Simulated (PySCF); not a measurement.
# C12H12O4Si at 2 levels of theory: results, times and hardware

C12H12O4Si (SMILES C#CCO[Si](OCC#C)(OCC#C)OCC#C) has 29 atoms, and is taken here as neutral and with spin multiplicity 1. An NMR calculation at the PBE0/pcSseg-2 level (787 basis functions) finished in 2.0 min in PySCF, on 2 threads of an Arm Neoverse V1. Every run below took under five minutes.

Neighbour distances: Si–O 1.64 Å, C–O 1.41 Å, C–C 1.21 to 1.46 Å, C–H 1.07 to 1.11 Å. NMR calculations, computed with PySCF 2.14.0 (with in-house routines). Settings: pcSseg-2 (787 functions); density fitting. Hardware for each run: 2 threads of an Arm Neoverse V1.

| Method | Mean C shielding (ppm) | Mean H shielding (ppm) | HOMO–LUMO gap (eV) | Wall time |
| --- | --- | --- | --- | --- |
| PBE0 | 109.8 | 27.52 | 7.56 | 2.0 min |
| mPW1PW91 | 109.4 | 27.58 | 7.61 | 1.9 min |

No ratio is drawn from the two times, since the runs differ in settings.

Times are wall-clock times, each measured once on a shared host, where other jobs can slow it. Results belong to these settings; their convergence is not shown here.
